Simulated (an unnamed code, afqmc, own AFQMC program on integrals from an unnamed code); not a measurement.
# Timings for TiH: PBE, full CI and more

TiH has 2 atoms, and is taken here as neutral and with spin multiplicity 2. A run at the full CI/def2-TZVP level (51 basis functions) took 2.9 min in the unnamed code, on 1 thread of an Arm Neoverse V1.

Neighbour distances: Ti–H 1.76 Å. Single points, run with the unnamed code.

| Method | Basis | Energy (hartree) | Correlation energy (hartree) | Wall time | Hardware | Notes |
| --- | --- | --- | --- | --- | --- | --- |
| PBE | def2-TZVPP (78 functions) | −849.69784 | – | 17 s | 1 thread, AMD EPYC 7R13 (Zen 3) | unrestricted |
| B97M-V | def2-TZVPP (78 functions) | −849.71338 | – | 2.1 min | 1 thread, AMD EPYC 7R13 (Zen 3) | unrestricted |
| r²SCAN | def2-TZVPP (78 functions) | −849.89232 | – | 98 s | 1 thread, AMD EPYC 7R13 (Zen 3) | unrestricted |
| HF | def2-TZVPP (78 functions) | −848.94820 | – | 11 s | 1 thread, AMD EPYC 7R13 (Zen 3) | unrestricted |
| B3LYP | def2-TZVPP (78 functions) | −849.95222 | – | 30 s | 1 thread, AMD EPYC 7R13 (Zen 3) | unrestricted |
| PBE0 | def2-TZVPP (78 functions) | −849.72417 | – | 24 s | 1 thread, AMD EPYC 7R13 (Zen 3) | unrestricted |
| ωB97M-V | def2-TZVPP (78 functions) | −849.86796 | – | 2.2 min | 1 thread, AMD EPYC 7R13 (Zen 3) | unrestricted |
| B2PLYP | def2-TZVPP (78 functions) | −849.67778 | – | 37 s | 1 thread, AMD EPYC 7R13 (Zen 3) | 9 frozen orbitals; unrestricted |
| MP2 | def2-TZVP (51 functions) | −849.18757 | −0.24674 | 6.0 s | 1 thread, Arm Neoverse V1 | 5 frozen orbitals; unrestricted; density fitting; also forces |
| RPA@PBE | def2-TZVPP (78 functions) | −849.08859 | −0.20817 | 17 s | 1 thread, AMD EPYC 7R13 (Zen 3) | 9 frozen orbitals; unrestricted |
| SC-NEVPT2(3,10) | def2-SVP (36 functions) | −848.86856 | – | 17 s | 1 thread, Arm Neoverse V1 | frozen core; restricted open-shell; also forces |
| CCSD(T) | def2-TZVP (51 functions) | −849.00185 | −0.10731 | 20 s | 1 thread, Arm Neoverse V1 | 9 frozen orbitals; restricted open-shell; also forces |
| CCSDT(Q) | def2-TZVP (51 functions) | −849.00369 | −0.10915 | 38 s | 1 thread, Arm Neoverse V1 | 9 frozen orbitals; restricted open-shell |
| CCSDTQ | def2-TZVP (51 functions) | −849.00372 | −0.10918 | 15 s | 1 × NVIDIA H100 + 1 thread, AMD EPYC 7R13 (Zen 3) | 9 frozen orbitals; restricted open-shell |
| full CI | def2-TZVP (51 functions) | −849.00372 | – | 2.9 min | 1 thread, Arm Neoverse V1 | 9 frozen orbitals; restricted open-shell |

No ratio to PBE/def2-TZVPP is drawn for the higher levels, because of different hardware or settings or searches for a lower state. ⟨S²⟩ of the unrestricted determinant reaches 1.76, against 0.75 for a pure spin state. CCSDTQ/def2-TZVP lies 1.87 millihartree below CCSD(T)/def2-TZVP. The T1 diagnostic reaches 0.089, so coupled cluster is less dependable here than usual.

The geometry is the same as above. Single point, computed with afqmc (an in-house AFQMC program). Settings: def2-TZVP (51 functions); restricted open-shell; 5 correlated electrons; integrals made beforehand. AFQMC/HF (phaseless, with the HF trial state; statistical error 0.69 millihartree) result: energy −848.99336 hartree.

The full CI/def2-TZVP run was launched with `dft run in.yaml --threads 1 --pin off --events-out ev --progress --plain --max-ram 2393MiB`.

Each time is the wall time of a single run on a host shared with other jobs, which makes it rough. Other jobs may have used the GPU too. The unnamed code was a development build of December 2026, and later builds may differ in speed. Unless noted, its times include a search for a lower state from other starts. The results hold for the settings shown, and need not be converged.
